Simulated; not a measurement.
# The cost of calculations on Ge2Se

Ge2Se has 3 atoms, and is taken here as neutral and with spin multiplicity 5, which need not be its ground state. A run at the RPA@PBE/def2-TZVP level (144 basis functions) finished in 4.6 s, on 4 threads of an Arm Neoverse V1, building on an earlier run. Every run below took under a minute.

Neighbour distances: Ge–Se 2.49 Å, Ge–Ge 2.55 Å. Single points, computed with an electronic-structure code. Settings: unrestricted; no search from other starts. Each one ran with 4 threads of an Arm Neoverse V1.

| Method | Basis | Energy (hartree) | Correlation energy (hartree) | Wall time | Notes |
| --- | --- | --- | --- | --- | --- |
| PBE-D4 | def2-TZVP (144 functions) | −6554.50241 | – | 4.6 s | started from an earlier run |
| revPBE-D4 | def2-TZVP (144 functions) | −6554.97707 | – | 5.5 s | started from an earlier run |
| B97M-V | def2-TZVP (144 functions) | −6554.24823 | – | 28 s | started from an earlier run |
| r²SCAN-D4 | def2-TZVP (144 functions) | −6555.44859 | – | 15 s | started from an earlier run |
| HF | STO-3G (54 functions) | −6476.95704 | – | 0.85 s |  |
| B3LYP-D4 | def2-TZVP (144 functions) | −6555.60716 | – | 11 s | started from an earlier run |
| CAM-B3LYP-D4 | def2-TZVP (144 functions) | −6555.83421 | – | 11 s | started from an earlier run |
| PBE0-D4 | def2-TZVP (144 functions) | −6554.67716 | – | 9.5 s | started from an earlier run |
| PBE-QIDH | def2-TZVP (144 functions) | −6553.68294 | – | 9.5 s | 27 frozen orbitals; started from an earlier run |
| MP2 | def2-TZVP (144 functions) | −6551.19081 | −0.65166 | 4.7 s | 27 frozen orbitals; started from an earlier run |
| RPA@PBE | def2-TZVP (144 functions) | −6551.48769 | −1.02368 | 4.6 s | 27 frozen orbitals; started from an earlier run |

No ratio to PBE-D4/def2-TZVP is drawn for the higher levels, because of a start from an earlier run.

The RPA@PBE/def2-TZVP run was launched with `dft run in.yaml --threads 4 --pin off --events-out ev --progress --plain --max-ram 3916MiB`.

Each time is the wall time of a single run on a shared host, where other jobs can slow it. The times of the program are those of a development build of December 2026. Results belong to these settings; their convergence is not shown here.
